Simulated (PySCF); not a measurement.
# The cost of calculations on Ta3

Ta3 has 3 atoms, and is taken here as neutral and with spin multiplicity 4, which need not be its ground state. A run at the B3LYP level (96 basis functions) took 30 s in PySCF, on 2 threads of an Arm Neoverse V1, building on an earlier run.

Neighbour distances: Ta–Ta 2.30 to 2.42 Å. Single points with forces, run with PySCF 2.14.0. Settings: Ta def2-SVP with ECP60 (96 functions); unrestricted; density fitting; started from an earlier run. Hardware for each run: 2 threads of an Arm Neoverse V1.
- BLYP: 40 s; energy −170.66367 hartree, dipole 0.05 D
- M06-L: 2.4 min; energy −170.74758 hartree, dipole 1.52 D
- HF: 16 s; energy −168.74938 hartree, dipole 3.25 D
- B3LYP: 30 s; energy −170.72093 hartree, dipole 0.09 D

No ratio to BLYP is drawn for M06-L or B3LYP, because of a start from an earlier run. ⟨S²⟩ of the unrestricted determinant reaches 5.84, against 3.75 for a pure spin state.

The B3LYP run was launched with `OMP_NUM_THREADS=2 python run.py`.

Times are wall-clock times, each measured once on a shared host, where other jobs can slow it. Results belong to these settings; their convergence is not shown here.
